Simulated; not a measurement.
# What PBE and r²SCAN cost for BeCd4Te

The system is a crystal of composition BeCd4Te. A run at the r²SCAN level (6 atoms, 12×12×4 k mesh) took 44 s, on 1 thread of an Intel Xeon 6975P-C (Granite Rapids). Every run below took under five minutes.

Cell: 6 atoms, space group P3m1, edges of 3.808, 3.808 and 11.634 Å, angles of 90°, 90° and 120°, 24.35 Å³ per atom. Single points with forces and stress, run with an electronic-structure code. Settings: a 12×12×4 k mesh; no spin polarisation. Each run used 1 thread of an Intel Xeon 6975P-C (Granite Rapids).

| Method | Basis | Gap (eV) | Pressure (GPa) | Largest force (eV/Å) | Wall time | Notes |
| --- | --- | --- | --- | --- | --- | --- |
| PBE | PAW, 420 eV | none | 0.0 | 0.002 | 2.1 min | also bands on a path, DOS, Bader charges, populations and fields on a grid |
| r²SCAN | PAW, 500 eV | none | −1.2 | 0.133 | 44 s |  |

No ratio is drawn from the two times, since the runs differ in settings.

The r²SCAN run was launched with `dft run input.yaml --threads 1 --pin off --max-ram 2560MiB --backend cpu --events-out ev --progress --plain --runs-dir out`.

Each time is the wall time of a single run on a shared host, where other jobs can slow it. The times of the program are those of a development build of December 2026. Results belong to these settings; their convergence is not shown here.
